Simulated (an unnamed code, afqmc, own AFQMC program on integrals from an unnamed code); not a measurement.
# The cost of calculations on C2H8NSi

C2H8NSi has 12 atoms, and is taken here as neutral and with spin multiplicity 2. A run at the CCSD(T)/def2-TZVPP level (247 basis functions) finished in 8.5 s in the unnamed code, on one NVIDIA H100 GPU and 1 thread of an AMD EPYC 7R13 (Zen 3).

Neighbour distances: Si–N 1.75 Å, C–N 1.44 Å, Si–H 1.50 Å, C–H 1.10 to 1.11 Å. Single points, run with the unnamed code. Settings: unrestricted. Each run used one NVIDIA H100 GPU and 1 thread of an AMD EPYC 7R13 (Zen 3).

| Method | Basis | Energy (hartree) | Correlation energy (hartree) | Wall time | Notes |
| --- | --- | --- | --- | --- | --- |
| PBE | def2-TZVP (178 functions) | −424.94987 | – | 5.5 s |  |
| r²SCAN | def2-TZVP (178 functions) | −425.17521 | – | 6.0 s |  |
| B3LYP | def2-TZVP (178 functions) | −425.31481 | – | 5.5 s |  |
| PBE0 | def2-TZVP (178 functions) | −424.99717 | – | 8.0 s |  |
| ωB97M-V | def2-TZVP (178 functions) | −425.18081 | – | 4.6 s |  |
| B2PLYP | def2-TZVP (178 functions) | −425.03151 | – | 3.8 s | 8 frozen orbitals |
| MP2 | def2-QZVPP (481 functions) | −424.53597 | −0.71926 | 9.0 s | 8 frozen orbitals |
| CCSD(T) | def2-TZVPP (247 functions) | −424.55253 | −0.75173 | 8.5 s | 8 frozen orbitals |

No ratio to PBE/def2-TZVP is drawn for the higher levels, because of different settings or searches for a lower state.

The geometry is the same as above. Single point, run with afqmc (an in-house AFQMC program). Settings: def2-SVP (100 functions); unrestricted; 25 correlated electrons; integrals made beforehand. AFQMC/CISD (phaseless, with the CISD trial state; statistical error 0.34 millihartree), on one NVIDIA H100 GPU and 2 threads of an AMD EPYC 7R13 (Zen 3). Result: energy −424.16961 hartree.

Another geometry was used too. Neighbour distances: Si–N 1.72 Å, C–N 1.44 Å, Si–H 1.50 Å, C–H 1.09 to 1.10 Å. Single points, run with the unnamed code. Settings: def2-TZVPP (247 functions); unrestricted. Each one ran with 4 threads of an AMD EPYC 9R14 (Zen 4).

| Method | Energy (hartree) | Correlation energy (hartree) | Wall time | Notes |
| --- | --- | --- | --- | --- |
| revPBE-D4 | −425.21359 | – | 2.3 s |  |
| RPA@PBE | −424.92497 | −1.17336 | 5.5 s | 8 frozen orbitals |

No ratio is drawn from the two times, because of searches for a lower state.

The CCSD(T)/def2-TZVPP run was launched with `dft run in.yaml --threads 1 --pin off --events-out ev --progress --plain --max-ram 24576MiB --backend cuda --devices 0, --max-vram 18GiB`.

Times are wall-clock times, each measured once on a shared host, where other jobs can slow it. Other jobs may have used the GPU too. The times of the unnamed code are those of a development build of December 2026. Unless noted, its times include a search for a lower state from other starts. Results belong to these settings; their convergence is not shown here.
